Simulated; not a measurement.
What r²SCAN and CCSD(T) cost for NH2SO2F

NH2SO2F (SMILES NOS(=O)F) has 7 atoms, and is taken here as neutral and with spin multiplicity 1. A run at the CCSD(T)/def2-SVP level (84 basis functions) needed 8.1 s, on 1 thread of an Arm Neoverse V1.

Neighbour distances: S–F 1.64 Å, S–O 1.45 to 1.66 Å, N–O 1.40 Å, N–H 1.02 to 1.03 Å. Single points, run with an electronic-structure code. Each one ran with 1 thread of an Arm Neoverse V1.

Method   Basis                       Energy (hartree)  Correlation energy (hartree)  Wall time  Notes
MP2      def2-TZVPP (194 functions)  −703.47915        −1.12771                      6.0 s      9 frozen orbitals
CCSD(T)  def2-SVP (84 functions)     −702.70280        −0.91861                      8.1 s      9 frozen orbitals

No ratio is drawn from the two times, since the runs differ in settings.

Another geometry was used too. Neighbour distances: S–F 1.70 Å, S–O 1.42 to 1.66 Å, N–O 1.43 Å, N–H 1.02 Å. Single point, computed with an electronic-structure code. Settings: def2-SVP (84 functions); no search from other starts. r²SCAN-D4 took 2.3 s on 1 thread of an Arm Neoverse V1. Result: energy −703.79276 hartree.

The CCSD(T)/def2-SVP run was launched with:
    dft run input.yaml --threads 1 --pin off --max-ram 2610MiB --events-out events.jsonl --progress --plain --runs-dir runs

Times are wall-clock times, each measured once on a host shared with other jobs, which makes it rough. The times of the program are those of a development build of December 2026. Unless noted, its times include a search for a lower state from other starts. The results hold for the settings shown, and need not be converged.
